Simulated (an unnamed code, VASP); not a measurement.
SrHfO3: results and run times by method

The system is a crystal of composition SrHfO3. A run at the HSE06 level (5 atoms, 4×4×4 k mesh) finished in 17 s in the unnamed code, on 4 threads of an Arm Neoverse V1.

Cell: 5 atoms, space group Pm-3m, edges of 4.118 Å, angles of 90°, 13.97 Å³ per atom. Single points with forces and stress, run with the unnamed code. Settings: no spin polarisation.

Method  Basis        k mesh  Gap (eV)  Pressure (GPa)  Wall time  Hardware                                            Notes
PBE     PAW, 420 eV  4×4×4   3.81      3.9             0.73 s     4 threads, Arm Neoverse V1
r²SCAN  PAW, 500 eV  6×6×6   4.37      0.0             3.3 s      2 threads, AMD EPYC 7R13 (Zen 3)                    also bands on a path and fields on a grid
HF      PAW, 420 eV  4×4×4   13.94     4.5             67 s       1 × NVIDIA H100 + 2 threads, AMD EPYC 7R13 (Zen 3)  also bands on a path and fields on a grid
HSE06   PAW, 420 eV  4×4×4   5.36      0.2             17 s       4 threads, Arm Neoverse V1
PBE0    PAW, 420 eV  4×4×4   6.11      0.2             48 s       1 × NVIDIA H100 + 2 threads, AMD EPYC 7R13 (Zen 3)  also bands on a path and fields on a grid

No ratio to PBE is drawn for r²SCAN, HSE06 or PBE0, because of different hardware or settings or a very short run. The gap is 1.55 eV wider with HSE06 than with PBE.

The cell is the same as above. Single points, run with VASP 6.6.1. Settings: plane waves to 520 eV with PAW (Hf_pv, O, Sr_sv); no spin polarisation.

Method  k mesh  Gap (eV)  Pressure (GPa)
PBE     6×6×6   3.77      2.5
r²SCAN  6×6×6   4.32      −1.6
HF      4×4×4   13.75     0.3
HSE06   4×4×4   5.26      −2.0

From PBE to r²SCAN the gap goes from 3.77 to 4.32 eV.

Starting cell: 5 atoms, space group Pm-3m, edges of 4.150 Å, angles of 90°, 14.30 Å³ per atom. Relaxations of cell and atoms, run with the unnamed code. Settings: a 6×6×6 k mesh; no spin polarisation.

Method  Basis        Relaxed volume (Å³/atom)  Gap (eV)  Wall time  Hardware
PBE     PAW, 420 eV  14.30                     3.77      18 s       1 thread, Arm Neoverse N1
r²SCAN  PAW, 500 eV  13.97                     4.37      9.7 s      2 threads, AMD EPYC 7R13 (Zen 3)

No cost ratio is given, since the runs differ in hardware and settings.

The HSE06 (unnamed code) run was launched with:
    dft run input.yaml --threads 4 --pin off --max-ram 4608MiB --backend cpu --events-out ev --progress --plain --runs-dir out

Each time is the wall time of a single run on a shared host, where other jobs can slow it. Other jobs may have used the GPU too. The times of the unnamed code are those of a development build of December 2026. Gaps are read on the k mesh, which can miss the band edges. Results belong to these settings; their convergence is not shown here.
